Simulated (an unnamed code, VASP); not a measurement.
# Ba3Sr3Hf3Ti3O18: PBEsol and HSE06

The system is an interface cell of composition Ba3Sr3Hf3Ti3O18. A run at the HSE06 level (30 atoms, 6×6×1 k mesh) needed 13 min in the unnamed code, on 4 threads of an Intel Xeon at 2.5 GHz (Skylake/Cascade Lake).

Cell: 30 atoms, edges of 4.106, 4.106 and 24.030 Å, angles of 90°. Single point with fields on a grid, run with the unnamed code. Settings: plane waves to 420 eV with PAW (an earlier set); a 6×6×1 k mesh; no spin polarisation. HSE06 took 13 min on 4 threads of an Intel Xeon at 2.5 GHz (Skylake/Cascade Lake). Result: gap 3.16 eV.

The cell is the same as above. Single point with forces, stress and fields on a grid, run with VASP 6.6.1. Settings: plane waves to 520 eV with PAW (Ba_sv, Hf_pv, O, Sr_sv, Ti_sv); a 6×6×1 k mesh; no spin polarisation. PBEsol result: gap 1.65 eV, largest force 0.191 eV/Å.

The HSE06 run was launched with `dft run input.yaml --threads 4 --pin off --max-ram 12288MiB --backend cpu --events-out ev --progress --plain --runs-dir out`.

Each time is the wall time of a single run on a host shared with other jobs, which makes it rough. The times of the unnamed code are those of a development build of December 2026. Gaps lie between the cell's highest filled and lowest empty level on the k mesh. The results hold for the settings shown, and need not be converged.
